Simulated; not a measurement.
# Timings for In3Al2Sb4: PBE and r²SCAN

The system is a slab of composition In3Al2Sb4. A relaxation of the atoms at the r²SCAN level (9 atoms, 6×6×1 k mesh) took 3.9 min, on 1 thread of an AMD EPYC 9R45 (Zen 5).

Starting cell: 9 atoms, edges of 4.498, 4.498 and 27.716 Å, angles of 90°. Relaxation of the atoms, run with an electronic-structure code. Further output: fields on a grid. Settings: plane waves to 500 eV with PAW; a 6×6×1 k mesh; no spin polarisation. r²SCAN took 3.9 min on 1 thread of an AMD EPYC 9R45 (Zen 5). Result: no gap.

Another structure of this composition, at the start: 9 atoms, edges of 4.538, 4.538 and 27.861 Å, angles of 90°. Relaxation of the atoms, run with an electronic-structure code. Further output: fields on a grid. Settings: plane waves to 420 eV with PAW; an 8×8×1 k mesh; no spin polarisation. PBE took 14 min on 1 thread of an Intel Xeon at 2.5 GHz (Skylake/Cascade Lake). Result: no gap.

The r²SCAN run was launched with `dft run input.yaml --threads 1 --pin off --max-ram 2560MiB --backend cpu --events-out ev --progress --plain --runs-dir out`.

Times are wall-clock times, each measured once on a shared host, where other jobs can slow it. The program was a development build of December 2026, and later builds may differ in speed. The results hold for the settings shown, and need not be converged.
